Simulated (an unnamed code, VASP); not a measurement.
# The cost of calculations on PbF

The system is a crystal of composition PbF. A run at the r²SCAN level (2 atoms, 11×11×11 k mesh) took 4.3 min in VASP, with 1 MPI rank on an AMD EPYC 7R13 (Zen 3).

Starting cell: 2 atoms, space group Fm-3m, edges of 3.905 Å, angles of 60°, 21.05 Å³ per atom. Relaxation of cell and atoms, run with the unnamed code. Settings: plane waves to 420 eV with PAW; an 18×18×18 k mesh; no spin polarisation; PBE. Result: relaxed volume 21.37 Å³/atom, no gap.

Another cell: 2 atoms, space group Fm-3m, edges of 3.884 Å, angles of 60°, 20.72 Å³ per atom. Single point, computed with VASP 6.6.1. Settings: plane waves to 660 eV with PAW (F, Pb_d); an 11×11×11 k mesh; no spin polarisation. r²SCAN took 4.3 min with 1 MPI rank on an AMD EPYC 7R13 (Zen 3). Result: no gap, pressure −0.2 GPa.

The time of r²SCAN includes a first step with PBE, which took 53 s. A busy host probably lengthened the run of r²SCAN.

Each step of the r²SCAN run was launched with `mpirun -np 1 vasp_std > vasp.out`.

Each time is the wall time of a single run on a shared host, where other jobs can slow it. Results belong to these settings; their convergence is not shown here.
